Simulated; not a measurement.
# The cost of calculations on Ag2CdGeS4

The system is a crystal of composition Ag2CdGeS4. A run at the r²SCAN level (16 atoms, 4×4×4 k mesh) took 4.6 min, on 1 thread of an Arm Neoverse V2. Every run below took under five minutes.

Cell: 16 atoms, space group Pmn2_1, edges of 7.788, 7.045 and 6.636 Å, angles of 90°, 22.75 Å³ per atom. Single points with forces, stress, populations and field gradients, computed with an electronic-structure code. Settings: a 4×4×4 k mesh; no spin polarisation. Hardware for each run: 1 thread of an Arm Neoverse V2.

| Method | Basis | Gap (eV) | Pressure (GPa) | Largest force (eV/Å) | Wall time | Notes |
| --- | --- | --- | --- | --- | --- | --- |
| PBE | PAW, 420 eV | 0.66 | 2.3 | 0.200 | 2.2 min |  |
| r²SCAN | PAW, 500 eV | 1.06 | 0.5 | 0.108 | 4.6 min | also fields on a grid |

No cost ratio is given, since the runs differ in settings.

The r²SCAN run was launched with `dft run input.yaml --threads 1 --pin off --max-ram 2560MiB --backend cpu --events-out ev --progress --plain --runs-dir out`.

Times are wall-clock times, each measured once on a host shared with other jobs, which makes it rough. The program was a development build of December 2026, and later builds may differ in speed. Gaps are read on the k mesh, which can miss the band edges. The results hold for the settings shown, and need not be converged.
